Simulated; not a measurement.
# What r²SCAN and ωB97M-V cost for C10H11BOs

C10H11BOs has 23 atoms, and is taken here as neutral and with spin multiplicity 3, which need not be its ground state. A run at the ωB97M-V/def2-mTZVPP level (300 basis functions) took 41 s, on one NVIDIA H100 GPU and 2 threads of an AMD EPYC 7R13 (Zen 3). Every run below took under five minutes.

Neighbour distances at the start include: Os–C 2.16 to 2.22 Å, Os–B 2.63 Å, C–C 1.43 to 1.46 Å, B–C 1.53 Å. Geometry optimisation, run with an electronic-structure code. Settings: def2-SVP (241 functions); unrestricted; no search from other starts; core potential. r²SCAN-D4 took 2.5 min on one NVIDIA H100 GPU and 2 threads of an AMD EPYC 7R13 (Zen 3). Result: energy −502.68306 hartree, dipole 4.51 D.

The geometry is the same as at the start above. Single point, run with an electronic-structure code. Settings: def2-mTZVPP (300 functions); restricted open-shell; no search from other starts; core potential. ωB97M-V took 41 s on one NVIDIA H100 GPU and 2 threads of an AMD EPYC 7R13 (Zen 3). Result: energy −502.97043 hartree.

The ωB97M-V/def2-mTZVPP run was launched with `dft run in.yaml --threads 2 --pin off --events-out ev --progress --plain --max-ram 32768MiB --backend cuda --devices 0, --max-vram 18GiB`.

Each time is the wall time of a single run on a shared host, where other jobs can slow it. Other jobs may have used the GPU too. The times of the program are those of a development build of December 2026. Results belong to these settings; their convergence is not shown here.
